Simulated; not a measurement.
# How long does r²SCAN take for CH2GaInO?

CH2GaInO has 6 atoms, and is taken here as neutral and with spin multiplicity 1. A run at the r²SCAN-D4/def2-SVP level (96 basis functions) took 6.0 s, on 1 thread of an AMD EPYC (Zen 3).

Neighbour distances: C–O 1.13 Å. No bond of normal length joins its 5 pieces, which come within 2.24 Å. Single points, run with an electronic-structure code. Each run used 1 thread of an AMD EPYC (Zen 3).

| Method | Basis | Energy (hartree) | HOMO–LUMO gap (eV) | Wall time | Notes |
| --- | --- | --- | --- | --- | --- |
| r²SCAN-D4 | def2-SVP (96 functions) | −2229.09899 | 2.51 | 6.0 s | no search from other starts; core potential |
| HF | STO-3G (57 functions) | −7695.84467 | – | 17 s |  |

No ratio is drawn from the two times, since the runs differ in settings.

The r²SCAN-D4/def2-SVP run was launched with `dft run input.yaml --threads 1 --pin off --max-ram 2610MiB --events-out events.jsonl --progress --plain --runs-dir runs`.

Each time is the wall time of a single run on a shared host, where other jobs can slow it. The program was a development build of December 2026, and later builds may differ in speed. Unless noted, its times include a search for a lower state from other starts. Results belong to these settings; their convergence is not shown here.
